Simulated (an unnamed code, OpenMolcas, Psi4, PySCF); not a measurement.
# CBrCl2F at 13 levels of theory: results, times and hardware

CBrCl2F (SMILES FC(Cl)(Cl)Br) has 5 atoms, and is taken here as neutral and with spin multiplicity 3, which need not be its ground state. A run at the CCSD(T)/cc-pVDZ level (91 basis functions) took 2.5 min in the unnamed code, on 1 thread of an Arm Neoverse V2.

Neighbour distances: C–Br 1.94 Å, C–Cl 1.76 Å, C–F 1.33 Å. Single points, run with the unnamed code. Settings: cc-pVDZ (91 functions); unrestricted. Hardware for each run: 1 thread of an Arm Neoverse V2.

| Method | Energy (hartree) | Correlation energy (hartree) | Wall time | Notes |
| --- | --- | --- | --- | --- |
| BLYP | −3632.28813 | – | 24 s |  |
| PBE | −3631.39964 | – | 23 s |  |
| r²SCAN | −3632.15807 | – | 79 s |  |
| HF | −3628.48736 | – | 20 s |  |
| B3LYP | −3632.33418 | – | 37 s |  |
| HSE06 | −3631.53485 | – | 44 s |  |
| ωB97M-V | −3632.05624 | – | 4.4 min |  |
| B2PLYP | −3631.44309 | – | 45 s | 21 frozen orbitals |
| MP2 | −3629.18925 | −0.70189 | 29 s | 21 frozen orbitals |
| RPA@PBE | −3629.52881 | −1.13274 | 38 s | 21 frozen orbitals |
| CCSD(T) | −3629.24473 | −0.75737 | 2.5 min | 21 frozen orbitals |

No ratio to PBE is drawn for the higher levels, since the runs differ in settings. MP2 gives 93 % of the correlation energy of CCSD(T).

The geometry is the same as above. Single points, run with Psi4 1.11. Settings: cc-pVDZ (91 functions); unrestricted.

| Method | Energy (hartree) | Correlation energy (hartree) | Dipole (D) | Notes |
| --- | --- | --- | --- | --- |
| BLYP | −3632.28813 | – | 0.21 | also forces |
| r²SCAN | −3632.15033 | – | 0.87 | also forces |
| HF | −3628.40992 | – | 2.25 | also forces |
| B3LYP | −3632.33418 | – | 0.72 | also forces |
| B2PLYP | −3631.44317 | – | – | 21 frozen orbitals; density fitting for correlation |
| MP2 | −3629.15164 | −0.74172 | – | 21 frozen orbitals |
| MP3 | −3629.17185 | −0.76193 | – | 21 frozen orbitals |

No ratio to BLYP is drawn for the higher levels, since the runs differ in hardware or settings.

The geometry is the same as above. Single points, run with PySCF 2.14.0. Settings: cc-pVDZ (91 functions); unrestricted.

| Method | Energy (hartree) | Correlation energy (hartree) | Dipole (D) | Notes |
| --- | --- | --- | --- | --- |
| PBE | −3631.39964 | – | 0.24 |  |
| r²SCAN | −3632.15806 | – | 0.53 |  |
| ωB97M-V | −3632.05624 | – | 1.56 |  |
| B2PLYP | −3631.44309 | – | – | 21 frozen orbitals |
| CCSD(T) | −3629.24473 | −0.75737 | – | 21 frozen orbitals |

The geometry is the same as above. Single points, computed with OpenMolcas 26.06. Settings: cc-pVDZ (91 functions); unrestricted. Hardware for each run: 1 thread of an Arm Neoverse V1.

| Method | Energy (hartree) | Dipole (D) |
| --- | --- | --- |
| PBE | −3631.39964 | 0.24 |
| r²SCAN | −3632.15813 | 0.53 |
| HF | −3628.48736 | 2.01 |
| PBE0 | −3631.55036 | 1.00 |

The CCSD(T) (unnamed code) run was launched with `dft run molecule.yaml --threads 1 --pin off --max-ram 3480MiB --events-out events.jsonl --progress --plain --runs-dir runs`.

Times are wall-clock times, each measured once on a shared host, where other jobs can slow it. The unnamed code was a development build of December 2026, and later builds may differ in speed. Unless noted, its times include a search for a lower state from other starts. The results hold for the settings shown, and need not be converged.
